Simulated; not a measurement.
# The cost of calculations on C3H8SSi

C3H8SSi (SMILES C=C[SiH](C)S) has 13 atoms, and is taken here as neutral and with spin multiplicity 1. A run at the CCSD(T)/def2-TZVPP level (289 basis functions) took 6.8 min, on 4 threads of an Arm Neoverse N1. Every run below took under ten minutes.

Neighbour distances include: Si–S 2.15 Å, Si–C 1.86 Å, C–C 1.33 Å, S–H 1.34 Å. Single points, computed with an electronic-structure code. Each one ran with 4 threads of an Arm Neoverse N1.

| Method | Basis | Energy (hartree) | Correlation energy (hartree) | HOMO–LUMO gap (eV) | Dipole (D) | Wall time | Notes |
| --- | --- | --- | --- | --- | --- | --- | --- |
| LDA | def2-TZVPP (289 functions) | −803.23617 | – | 4.27 | – | 3.6 s |  |
| BLYP-D4 | def2-TZVPP (289 functions) | −806.85675 | – | 4.39 | – | 4.5 s |  |
| B97M-V | def2-TZVPP (289 functions) | −806.73965 | – | 5.01 | – | 19 s |  |
| r²SCAN-D4 | def2-TZVPP (289 functions) | −806.78274 | – | 4.87 | 1.51 | 11 s | also forces |
| HSE06-D4 | def2-TZVPP (289 functions) | −806.48517 | – | 5.80 | – | 7.5 s |  |
| PBE0-D4 | def2-TZVPP (289 functions) | −806.50735 | – | 6.58 | – | 7.0 s |  |
| r²SCANh-D4 | def2-TZVPP (289 functions) | −806.77532 | – | 5.67 | – | 12 s |  |
| B2PLYP | def2-TZVPP (289 functions) | −806.54621 | – | – | – | 13 s | 13 frozen orbitals |
| MP2 | def2-QZVPP (551 functions) | −805.70787 | −0.86016 | – | – | 59 s | 13 frozen orbitals |
| RPA@PBE | def2-TZVPP (289 functions) | −806.14944 | −1.38415 | – | – | 12 s | 13 frozen orbitals |
| CCSD(T) | def2-TZVPP (289 functions) | −805.72522 | −0.90318 | – | – | 6.8 min | 13 frozen orbitals |

At the same numerical settings on the same kind of machine, B2PLYP/def2-TZVPP took about 3.6 times as long as LDA/def2-TZVPP, RPA@PBE/def2-TZVPP about 3.2 times and CCSD(T)/def2-TZVPP about 110 times. No ratio to LDA/def2-TZVPP is drawn for r²SCAN-D4/def2-TZVPP or MP2/def2-QZVPP, since the runs differ in settings.

Times are wall-clock times, each measured once on a host shared with other jobs, which makes it rough. The times of the program are those of a development build of December 2026. Unless noted, its times include a search for a lower state from other starts. Results belong to these settings; their convergence is not shown here.
